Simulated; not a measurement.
# CH4BNaO: results and run times by method

CH4BNaO has 8 atoms, and is taken here as neutral and with spin multiplicity 1. A run at the CCSD(T)/def2-TZVPP level (181 basis functions) finished in 70 s, on 2 threads of an Arm Neoverse V2. Every run below took under five minutes.

Neighbour distances include: Na–O 2.80 Å, Na–C 2.46 Å, Na–B 2.66 Å, C–O 1.35 Å. Single points, computed with an electronic-structure code. Settings: def2-TZVPP (181 functions). Each one ran with 2 threads of an Arm Neoverse V2.
- PBE-D4: 2.7 s; energy −302.47926 hartree
- r²SCAN-D4: 5.5 s; energy −302.65594 hartree
- B3LYP-D4: 3.4 s; energy −302.80525 hartree
- PBE0-D4: 3.0 s; energy −302.49980 hartree, HOMO–LUMO gap 2.75 eV
- ωB97M-V: 15 s; energy −302.69853 hartree
- CCSD(T) (4 frozen orbitals): 70 s; energy −302.23499 hartree, correlation energy −0.74587 hartree

With matching settings and hardware, r²SCAN-D4 took about 2.0 times as long as PBE-D4, ωB97M-V about 5.5 times and CCSD(T) about 26 times.

The CCSD(T) run was launched with `dft run in.yaml --threads 2 --pin off --events-out ev --progress --plain --max-ram 4352MiB`.

Each time is the wall time of a single run on a shared host, where other jobs can slow it. The times of the program are those of a development build of December 2026. Unless noted, its times include a search for a lower state from other starts. The results hold for the settings shown, and need not be converged.
